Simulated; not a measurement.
Timings for SnH2Se2F2: r²SCAN, CCSD(T) and more

SnH2Se2F2 (SMILES [F][SnH]([F])[Se][SeH]) has 7 atoms, and is taken here as neutral and with spin multiplicity 1. A run at the CCSD(T)/def2-SVP level (128 basis functions) took 40 s, on 2 threads of an Arm Neoverse V2.

Neighbour distances include: Sn–Se 2.52 Å, Se–Se 2.35 Å, Sn–F 1.93 Å, Sn–H 1.71 Å. Single points, computed with an electronic-structure code. Settings: core potential. Each one ran with 2 threads of an Arm Neoverse V2.

Method   Basis                       Energy (hartree)  Correlation energy (hartree)  Wall time  Notes
MP2      def2-TZVPP (236 functions)  −5214.63258       −1.36056                      9.6 s      24 frozen orbitals
CCSD(T)  def2-SVP (128 functions)    −5213.38932       −0.98997                      40 s       24 frozen orbitals

No ratio is drawn from the two times, since the runs differ in settings.

Another geometry was used too. Neighbour distances include: Sn–Se 2.68 Å, Se–Se 2.23 Å, Sn–F 2.03 to 2.04 Å, Sn–H 1.89 Å. Single point, run with an electronic-structure code. Settings: def2-SVP (128 functions); no search from other starts; core potential. r²SCAN-D4 took 2.9 s on 2 threads of an Arm Neoverse V2. Result: energy −5217.59895 hartree, HOMO–LUMO gap 2.61 eV.

The CCSD(T)/def2-SVP run was launched with:
    dft run input.yaml --threads 2 --pin off --max-ram 6090MiB --events-out events.jsonl --progress --plain --runs-dir runs

Each time is the wall time of a single run on a shared host, where other jobs can slow it. The times of the program are those of a development build of December 2026. Unless noted, its times include a search for a lower state from other starts. Results belong to these settings; their convergence is not shown here.
